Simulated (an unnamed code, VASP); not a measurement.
# The cost of calculations on Ba2Pb

The system is a crystal of composition Ba2Pb. A run at the HSE06 level (3 atoms, 4×4×4 k mesh) needed 93 s in the unnamed code, on 4 threads of an Intel Xeon at 2.7 GHz.

Cell: 3 atoms, space group Fm-3m, edges of 6.000 Å, angles of 60°, 50.92 Å³ per atom. Single points with forces and stress, run with the unnamed code. Settings: no spin polarisation.

| Method | Basis | k mesh | Gap (eV) | Pressure (GPa) | Wall time | Hardware | Notes |
| --- | --- | --- | --- | --- | --- | --- | --- |
| PBE | PAW, 420 eV | 6×6×6 | none | 0.2 | 2.6 s | 4 threads, Intel Xeon at 2.7 GHz | also bands on a path |
| r²SCAN | PAW, 500 eV | 4×4×4 | 0.29 | 0.0 | 3.0 s | 4 threads, Arm Neoverse N1 |  |
| HSE06 | PAW, 420 eV | 4×4×4 | 0.37 | 0.1 | 93 s | 4 threads, Intel Xeon at 2.7 GHz | also bands on a path |
| PBE0 | PAW, 420 eV | 4×4×4 | 0.90 | 0.1 | 1.8 min | 2 threads, Arm Neoverse V1 | also bands on a path |

No ratio to PBE is drawn for r²SCAN, HSE06 or PBE0, since the runs differ in hardware or settings.

The starting cell is the same as above. Relaxation of cell and atoms, computed with VASP 6.6.1. Settings: plane waves to 500 eV with PAW (Ba_sv, Pb_d); a 4×4×4 k mesh; no spin polarisation. HSE06 result: relaxed volume 51.71 Å³/atom, gap 0.34 eV.

Starting cell: 3 atoms, space group Fm-3m, edges of 6.024 Å, angles of 60°, 51.52 Å³ per atom. Relaxations of cell and atoms, run with the unnamed code. Settings: a 6×6×6 k mesh; no spin polarisation. Each one ran with 2 threads of an Arm Neoverse V1.

| Method | Basis | Relaxed volume (Å³/atom) | Gap (eV) | Wall time |
| --- | --- | --- | --- | --- |
| LDA | PAW, 420 eV | 46.16 | none | 8.4 s |
| r²SCAN | PAW, 500 eV | 50.92 | 0.30 | 17 s |

No ratio is drawn from the two times, since the runs differ in settings.

The HSE06 (unnamed code) run was launched with `dft run input.yaml --threads 4 --pin off --max-ram 4608MiB --backend cpu --events-out ev --progress --plain --runs-dir out`.

Each time is the wall time of a single run on a shared host, where other jobs can slow it. The times of the unnamed code are those of a development build of December 2026. Gaps are read on the k mesh, which can miss the band edges. Results belong to these settings; their convergence is not shown here.
